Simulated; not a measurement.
# CH4BrF3GeSi: results and run times by method

CH4BrF3GeSi (SMILES FC(F)(F)[SiH]([GeH3])Br) has 11 atoms, and is taken here as neutral and with spin multiplicity 3, which need not be its ground state. A run at the PBE0/def2-SVPD level (224 basis functions) needed 1.8 min, on 2 threads of an Intel Xeon at 2.5 GHz (Skylake/Cascade Lake). Every run below took under five minutes.

Neighbour distances include: Si–Br 2.22 Å, Ge–Si 2.38 Å, Si–C 1.94 Å, C–F 1.33 to 1.35 Å. Single point, run with an electronic-structure code. Settings: def2-SVPD (224 functions); unrestricted. PBE0 took 1.8 min on 2 threads of an Intel Xeon at 2.5 GHz (Skylake/Cascade Lake). Result: energy −5278.63790 hartree.

Another geometry was used too. Neighbour distances include: Si–Br 2.21 Å, Ge–Si 2.33 Å, Si–C 1.93 Å, C–F 1.34 to 1.35 Å. Single point, run with an electronic-structure code. Settings: def2-SVP (158 functions); unrestricted; no search from other starts. r²SCAN-D4 took 24 s on 2 threads of an Intel Xeon at 2.5 GHz (Skylake/Cascade Lake). Result: energy −5279.42682 hartree.

The PBE0/def2-SVPD run was launched with `dft run input.yaml --threads 2 --pin off --max-ram 5220MiB --events-out events.jsonl --progress --plain --runs-dir runs`.

Times are wall-clock times, each measured once on a host shared with other jobs, which makes it rough. The program was a development build of December 2026, and later builds may differ in speed. Unless noted, its times include a search for a lower state from other starts. The results hold for the settings shown, and need not be converged.
